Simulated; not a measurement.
# C3H12GaSi: results and run times by method

C3H12GaSi has 17 atoms, and is taken here as neutral and with spin multiplicity 2. A run at the CCSD(T)/def2-TZVPP level (351 basis functions) took 42 s, on one NVIDIA H100 GPU and 4 threads of an AMD EPYC 7R13 (Zen 3).

Neighbour distances: Ga–C 1.95 to 1.97 Å, Si–H 1.49 to 1.62 Å, C–H 1.09 Å. No bond of normal length joins SiH4 and C3H8Ga, which come within 1.56 Å. The geometry comes from a search for a transition state. Single points, run with an electronic-structure code. Settings: unrestricted.

| Method | Basis | Energy (hartree) | Correlation energy (hartree) | Wall time | Hardware | Notes |
| --- | --- | --- | --- | --- | --- | --- |
| LDA | def2-TZVPP (351 functions) | −2330.46364 | – | 4.5 s | 1 × NVIDIA H100 + 4 threads, AMD EPYC 7R13 (Zen 3) |  |
| PBE-D4 | def2-TZVPP (351 functions) | −2335.23595 | – | 3.5 s | 1 × NVIDIA H100 + 4 threads, AMD EPYC 7R13 (Zen 3) |  |
| B97M-V | def2-TZVPP (351 functions) | −2335.41077 | – | 8.0 s | 1 × NVIDIA H100 + 4 threads, AMD EPYC 7R13 (Zen 3) |  |
| r²SCAN-D4 | def2-TZVPP (351 functions) | −2335.74086 | – | 5.5 s | 1 × NVIDIA H100 + 4 threads, AMD EPYC 7R13 (Zen 3) |  |
| HF | STO-3G (54 functions) | −2305.69538 | – | 8.0 s | 4 threads, AMD EPYC 7R13 (Zen 3) |  |
| B3LYP-D4 | def2-TZVPP (351 functions) | −2335.96141 | – | 6.0 s | 1 × NVIDIA H100 + 4 threads, AMD EPYC 7R13 (Zen 3) |  |
| PBE0-D4 | def2-TZVPP (351 functions) | −2335.32962 | – | 8.5 s | 1 × NVIDIA H100 + 4 threads, AMD EPYC 7R13 (Zen 3) |  |
| ωB97M-V | def2-TZVPP (351 functions) | −2335.62417 | – | 10 s | 1 × NVIDIA H100 + 4 threads, AMD EPYC 7R13 (Zen 3) |  |
| PBE-QIDH | def2-TZVPP (351 functions) | −2334.87904 | – | 9.5 s | 1 × NVIDIA H100 + 4 threads, AMD EPYC 7R13 (Zen 3) | 17 frozen orbitals |
| MP2 | def2-QZVPP (690 functions) | −2333.98372 | −1.19131 | 12 s | 1 × NVIDIA H100 + 4 threads, AMD EPYC 7R13 (Zen 3) | 17 frozen orbitals |
| RPA@PBE | def2-TZVPP (351 functions) | −2334.23663 | −1.57945 | 12 s | 1 × NVIDIA H100 + 4 threads, AMD EPYC 7R13 (Zen 3) | 17 frozen orbitals |
| CCSD(T) | def2-TZVPP (351 functions) | −2333.74394 | −1.00653 | 42 s | 1 × NVIDIA H100 + 4 threads, AMD EPYC 7R13 (Zen 3) | 17 frozen orbitals |

No ratio to PBE-D4/def2-TZVPP is drawn for the higher levels, because of different settings or searches for a lower state. ⟨S²⟩ of the unrestricted determinant reaches 1.59, against 0.75 for a pure spin state.

The CCSD(T)/def2-TZVPP run was launched with `dft run in.yaml --threads 4 --pin off --events-out ev --progress --plain --max-ram 66560MiB --backend cuda --devices 0, --max-vram 37GiB`.

Each time is the wall time of a single run on a shared host, where other jobs can slow it. Other jobs may have used the GPU too. The times of the program are those of a development build of December 2026. Unless noted, its times include a search for a lower state from other starts. Results belong to these settings; their convergence is not shown here.
